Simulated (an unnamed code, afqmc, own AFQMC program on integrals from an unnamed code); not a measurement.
# What PBE and CCSD(T) cost for TaNH2

TaNH2 has 4 atoms, and is taken here as neutral and with spin multiplicity 7, which need not be its ground state. A run at the CCSD(T)/def2-QZVPP level (198 basis functions) took 94 s in the unnamed code, on one NVIDIA H100 GPU and 1 thread of an AMD EPYC 7R13 (Zen 3).

Neighbour distances: Ta–N 1.96 Å, N–H 1.01 Å. Single points, computed with the unnamed code. Settings: unrestricted; core potential.

| Method | Basis | Energy (hartree) | Correlation energy (hartree) | Wall time | Hardware | Notes |
| --- | --- | --- | --- | --- | --- | --- |
| PBE | def2-SVP (56 functions) | −112.59088 | – | 8.0 s | 1 thread, Intel Xeon 6975P-C (Granite Rapids) |  |
| revPBE | def2-SVP (56 functions) | −112.68190 | – | 7.5 s | 1 thread, Intel Xeon 6975P-C (Granite Rapids) |  |
| r²SCAN | def2-SVP (56 functions) | −112.63865 | – | 20 s | 1 thread, AMD EPYC 7R13 (Zen 3) |  |
| HF | def2-SVP (56 functions) | −111.75797 | – | 1.8 s | 1 thread, Intel Xeon 6975P-C (Granite Rapids) |  |
| B3LYP | def2-SVP (56 functions) | −112.64266 | – | 2.2 s | 1 thread, Intel Xeon 6975P-C (Granite Rapids) |  |
| CAM-B3LYP | def2-SVP (56 functions) | −112.53782 | – | 3.1 s | 1 thread, Intel Xeon 6975P-C (Granite Rapids) |  |
| ωB97M-V | def2-SVP (56 functions) | −112.50342 | – | 19 s | 1 thread, AMD EPYC 7R13 (Zen 3) |  |
| B2PLYP | def2-SVP (56 functions) | −112.36697 | – | 2.9 s | 1 thread, Intel Xeon 6975P-C (Granite Rapids) | 5 frozen orbitals |
| RPA@PBE | def2-SVP (56 functions) | −112.11829 | −0.38117 | 9.5 s | 1 thread, Intel Xeon 6975P-C (Granite Rapids) | 5 frozen orbitals |
| CCSD(T) | def2-SVP (56 functions) | −111.98529 | −0.22732 | 26 s | 1 thread, Intel Xeon 6975P-C (Granite Rapids) | 5 frozen orbitals; also forces |
| CCSD(T) | def2-QZVPP (198 functions) | −112.14654 | −0.30278 | 94 s | 1 × NVIDIA H100 + 1 thread, AMD EPYC 7R13 (Zen 3) | 5 frozen orbitals |
| CCSDT(Q) | def2-SVP (56 functions) | −111.98630 | −0.22832 | 80 s | 1 thread, Intel Xeon 6975P-C (Granite Rapids) | 5 frozen orbitals |

No ratio to PBE/def2-SVP is drawn for the higher levels, because of different hardware or settings or searches for a lower state. CCSDT(Q)/def2-SVP lies 1.01 millihartree below CCSD(T)/def2-SVP.

The geometry is the same as above. Single point, run with afqmc (an in-house AFQMC program). Settings: def2-SVP (56 functions); unrestricted; 12 correlated electrons; integrals made beforehand. AFQMC/HF (phaseless, with the HF trial state; statistical error 1.02 millihartree). Result: energy −111.98095 hartree.

The CCSD(T)/def2-QZVPP run was launched with `dft run in.yaml --threads 1 --pin off --events-out ev --progress --plain --max-ram 15360MiB --backend cuda --devices 0, --max-vram 18GiB`.

Each time is the wall time of a single run on a shared host, where other jobs can slow it. Other jobs may have used the GPU too. The times of the unnamed code are those of a development build of December 2026. Unless noted, its times include a search for a lower state from other starts. Results belong to these settings; their convergence is not shown here.
